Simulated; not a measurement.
# Sn9 at 3 levels of theory: results, times and hardware

Sn9 has 9 atoms, and is taken here as neutral and with spin multiplicity 3, which need not be its ground state. A run at the PBE0-D4/def2-SVP level (234 basis functions) took 3.3 min, on 4 threads of an Arm Neoverse V2. Every run below took under five minutes.

Neighbour distances: Sn–Sn 2.94 to 3.44 Å. Single points, run with an electronic-structure code. Settings: def2-SVP (234 functions); unrestricted; no search from other starts; core potential. Each one ran with 4 threads of an Arm Neoverse V2.

| Method | Energy (hartree) | Wall time | Notes |
| --- | --- | --- | --- |
| PBE-D4 | −1929.10305 | 56 s | started from an earlier run |
| r²SCAN-D4 | −1929.78340 | 2.9 min | started from an earlier run |
| PBE0-D4 | −1929.14447 | 3.3 min |  |

No ratio to PBE-D4 is drawn for r²SCAN-D4 or PBE0-D4, because of different settings or a start from an earlier run.

The PBE0-D4 run was launched with `dft run in.yaml --threads 4 --pin off --events-out ev --progress --plain --max-ram 6963MiB`.

Times are wall-clock times, each measured once on a shared host, where other jobs can slow it. The program was a development build of December 2026, and later builds may differ in speed. The results hold for the settings shown, and need not be converged.
